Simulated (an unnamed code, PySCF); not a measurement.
# How long does CCSD(T) take for C9H10?

C9H10 (SMILES C=C(C)c1ccccc1) has 19 atoms, and is taken here as neutral and with spin multiplicity 1. A run at the CCSD(T)/def2-TZVPP level (419 basis functions) needed 43 s in the unnamed code, on one NVIDIA H100 GPU and 2 threads of an AMD EPYC 7R13 (Zen 3).

Neighbour distances: C–C 1.33 to 1.50 Å, C–H 1.08 to 1.09 Å. Single points, computed with the unnamed code. Hardware for each run: one NVIDIA H100 GPU and 2 threads of an AMD EPYC 7R13 (Zen 3).

| Method | Basis | Energy (hartree) | Correlation energy (hartree) | HOMO–LUMO gap (eV) | Dipole (D) | Wall time | Notes |
| --- | --- | --- | --- | --- | --- | --- | --- |
| LDA | def2-TZVPP (419 functions) | −345.84201 | – | 3.86 | – | 3.7 s |  |
| BLYP-D4 | def2-TZVPP (419 functions) | −348.96570 | – | 3.87 | – | 4.0 s |  |
| B97M-V | def2-TZVPP (419 functions) | −349.11309 | – | 4.25 | – | 6.0 s |  |
| r²SCAN-D4 | def2-TZVPP (419 functions) | −348.88353 | – | 4.20 | 0.37 | 6.0 s | also forces |
| HSE06-D4 | def2-TZVPP (419 functions) | −348.65559 | – | 4.95 | – | 3.4 s |  |
| PBE0-D4 | def2-TZVPP (419 functions) | −348.67727 | – | 5.71 | – | 3.2 s |  |
| ωB97X-V | def2-TZVPP (419 functions) | −348.98657 | – | 9.87 | – | 7.0 s |  |
| PBE-QIDH | def2-TZVPP (419 functions) | −348.60414 | – | – | – | 6.0 s | 9 frozen orbitals |
| MP2 | def2-QZVPP (813 functions) | −348.29380 | −1.53331 | – | – | 13 s | 9 frozen orbitals |
| RPA@PBE | def2-TZVPP (419 functions) | −348.98661 | −2.31820 | – | – | 6.5 s | 9 frozen orbitals |
| CCSD(T) | def2-TZVPP (419 functions) | −348.30914 | −1.56332 | – | – | 43 s | 9 frozen orbitals |

No ratio to LDA/def2-TZVPP is drawn for the higher levels, because of different settings or a GPU on a shared host.

Another geometry was used too. Neighbour distances: C–C 1.34 to 1.50 Å, C–H 1.09 to 1.10 Å. NMR calculations, run with PySCF 2.14.0 (with in-house routines). Settings: pcSseg-1 (203 functions); density fitting. Each one ran with 1 thread of an Arm Neoverse V2.

| Method | Mean C shielding (ppm) | Mean H shielding (ppm) | HOMO–LUMO gap (eV) | Notes |
| --- | --- | --- | --- | --- |
| LDA | 54.9 | 25.32 | 3.84 |  |
| WP04 | 49.8 | 26.20 | 4.77 | continuum solvent, chloroform; also field gradients |

The CCSD(T)/def2-TZVPP run was launched with `dft run in.yaml --threads 2 --pin off --events-out ev --progress --plain --max-ram 22528MiB --backend cuda --devices 0, --max-vram 18GiB`.

Times are wall-clock times, each measured once on a shared host, where other jobs can slow it. Other jobs may have used the GPU too. The unnamed code was a development build of December 2026, and later builds may differ in speed. Unless noted, its times include a search for a lower state from other starts. The results hold for the settings shown, and need not be converged.
